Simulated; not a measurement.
# The cost of calculations on CH3FMgN

CH3FMgN (SMILES [NH2+]=[CH][Mg][F]) has 7 atoms, and is taken here with a charge of +1 and with spin multiplicity 1. A run at the CCSD(T)/def2-TZVP level (143 basis functions) needed 50 s, on 1 thread of an Arm Neoverse V2.

Neighbour distances include: Mg–F 1.74 Å, Mg–C 2.18 Å, C–N 1.29 Å, N–H 1.02 to 1.03 Å. Single points, run with an electronic-structure code. Hardware for each run: 1 thread of an Arm Neoverse V2.

| Method | Basis | Energy (hartree) | Correlation energy (hartree) | HOMO–LUMO gap (eV) | Wall time | Notes |
| --- | --- | --- | --- | --- | --- | --- |
| PBE0 | def2-TZVPD (176 functions) | −394.14138 | – | 5.92 | 4.8 s | also forces |
| CCSD(T) | def2-TZVP (143 functions) | −393.85089 | −0.83910 | – | 50 s | 4 frozen orbitals |

No cost ratio is given, since the runs differ in settings.

Another geometry was used too. Neighbour distances include: Mg–F 1.71 Å, Mg–C 2.17 Å, C–N 1.26 Å, N–H 1.03 Å. Single point, computed with an electronic-structure code. Settings: def2-SVP (75 functions); no search from other starts. r²SCAN-D4 took 1.5 s on 1 thread of an Arm Neoverse V2. Result: energy −394.01927 hartree.

The CCSD(T)/def2-TZVP run was launched with `dft run input.yaml --threads 1 --pin off --max-ram 2610MiB --events-out events.jsonl --progress --plain --runs-dir runs`.

Times are wall-clock times, each measured once on a shared host, where other jobs can slow it. The program was a development build of December 2026, and later builds may differ in speed. Unless noted, its times include a search for a lower state from other starts. Results belong to these settings; their convergence is not shown here.
